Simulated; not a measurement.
# BS at 11 levels of theory: results, times and hardware

BS has 2 atoms, and is taken here as neutral and with spin multiplicity 6, which need not be its ground state. A run at the CCSD(T)/def2-QZVPP level (127 basis functions) finished in 3.4 s, on 4 threads of an Arm Neoverse V2.

Neighbour distances: B–S 1.79 Å. Single points, run with an electronic-structure code. Settings: def2-QZVPP (127 functions); unrestricted.

| Method | Energy (hartree) | Correlation energy (hartree) | Wall time | Hardware | Notes |
| --- | --- | --- | --- | --- | --- |
| BLYP | −422.69473 | – | 2.0 s | 1 thread, Arm Neoverse V2 |  |
| PBE | −422.50091 | – | 1.8 s | 1 thread, Arm Neoverse V2 |  |
| B97M-V | −422.61101 | – | 7.0 s | 1 thread, Arm Neoverse V2 |  |
| r²SCAN | −422.67928 | – | 4.1 s | 1 thread, Arm Neoverse V2 |  |
| HF | −421.98329 | – | 1.2 s | 1 thread, Arm Neoverse V2 |  |
| B3LYP | −422.72457 | – | 2.2 s | 1 thread, Arm Neoverse V2 |  |
| PBE0 | −422.54208 | – | 2.1 s | 1 thread, Arm Neoverse V2 |  |
| ωB97M-V | −422.66729 | – | 6.0 s | 1 thread, Arm Neoverse V2 |  |
| B2PLYP | −422.55723 | – | 3.7 s | 1 thread, Arm Neoverse V2 | 6 frozen orbitals |
| CCSD(T) | −422.18572 | −0.20242 | 3.4 s | 4 threads, Arm Neoverse V2 | 6 frozen orbitals |

No ratio to PBE is drawn for the higher levels, because of different hardware or searches for a lower state.

Another geometry was used too. Neighbour distances: B–S 1.61 Å. Single point, run with an electronic-structure code. Settings: 6-31G (22 functions); restricted open-shell. full CI (6 frozen orbitals) took 13 s on one NVIDIA H100 GPU and 1 thread of an AMD EPYC 7R13 (Zen 3). Result: energy −421.87172 hartree.

The CCSD(T)/def2-QZVPP run was launched with `dft run in.yaml --threads 4 --pin off --events-out ev --progress --plain --max-ram 9574MiB`.

Times are wall-clock times, each measured once on a host shared with other jobs, which makes it rough. Other jobs may have used the GPU too. The program was a development build of December 2026, and later builds may differ in speed. Unless noted, its times include a search for a lower state from other starts. Results belong to these settings; their convergence is not shown here.
